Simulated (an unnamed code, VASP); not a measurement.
# What r²SCAN cost for Zn6S6

The system is an interface cell of composition Zn6S6. A relaxation of the atoms and part of the cell at the r²SCAN level (12 atoms, 9×9×2 k mesh) needed 74 s in the unnamed code, on 4 threads of an Intel Xeon Platinum 8259CL (Cascade Lake).

Starting cell: 12 atoms, edges of 3.811, 3.811 and 18.672 Å, angles of 90°, 90° and 120°. Relaxation of the atoms and part of the cell, run with the unnamed code. Further output: fields on a grid. Settings: plane waves to 500 eV with PAW (an earlier set); a 9×9×2 k mesh; no spin polarisation. r²SCAN took 74 s on 4 threads of an Intel Xeon Platinum 8259CL (Cascade Lake). Result: gap 2.72 eV.

Another structure of this composition: 12 atoms, edges of 3.849, 3.849 and 18.869 Å, angles of 90°, 90° and 120°. Single point with forces, stress and fields on a grid, run with VASP 6.6.1. Settings: plane waves to 400 eV with PAW (S, Zn); a 9×9×2 k mesh; no spin polarisation; PBE. Result: gap 2.04 eV, largest force 0.010 eV/Å.

The r²SCAN run was launched with `dft run input.yaml --threads 4 --pin off --max-ram 10240MiB --backend cpu --events-out ev --progress --plain --runs-dir out`.

Times are wall-clock times, each measured once on a host shared with other jobs, which makes it rough. The unnamed code was a development build of December 2026, and later builds may differ in speed. Gaps lie between the cell's highest filled and lowest empty level on the k mesh. Results belong to these settings; their convergence is not shown here.
